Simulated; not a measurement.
# AlGeSiH6: results and run times by method

AlGeSiH6 has 9 atoms, and is taken here with a charge of +1 and with spin multiplicity 1. A run at the r²SCAN-D4/def2-SVP level (98 basis functions) needed 0.76 s, on 2 threads of an Intel Xeon 6975P-C (Granite Rapids).

Neighbour distances include: Al–Ge 2.57 Å, Al–Si 2.54 Å, Ge–H 1.78 to 1.88 Å, Si–H 1.48 Å. Single points, run with an electronic-structure code. Hardware for each run: 2 threads of an Intel Xeon 6975P-C (Granite Rapids).

| Method | Basis | Energy (hartree) | HOMO–LUMO gap (eV) | Wall time | Notes |
| --- | --- | --- | --- | --- | --- |
| r²SCAN-D4 | def2-SVP (98 functions) | −2611.68182 | 2.27 | 0.76 s | no search from other starts |
| HF | STO-3G (42 functions) | −2579.55513 | – | 0.14 s |  |

No ratio is drawn from the two times, since the runs differ in settings.

The r²SCAN-D4/def2-SVP run was launched with `dft run input.yaml --threads 2 --pin off --max-ram 4350MiB --events-out events.jsonl --progress --plain --runs-dir runs`.

Each time is the wall time of a single run on a host shared with other jobs, which makes it rough. The times of the program are those of a development build of December 2026. Unless noted, its times include a search for a lower state from other starts. Results belong to these settings; their convergence is not shown here.
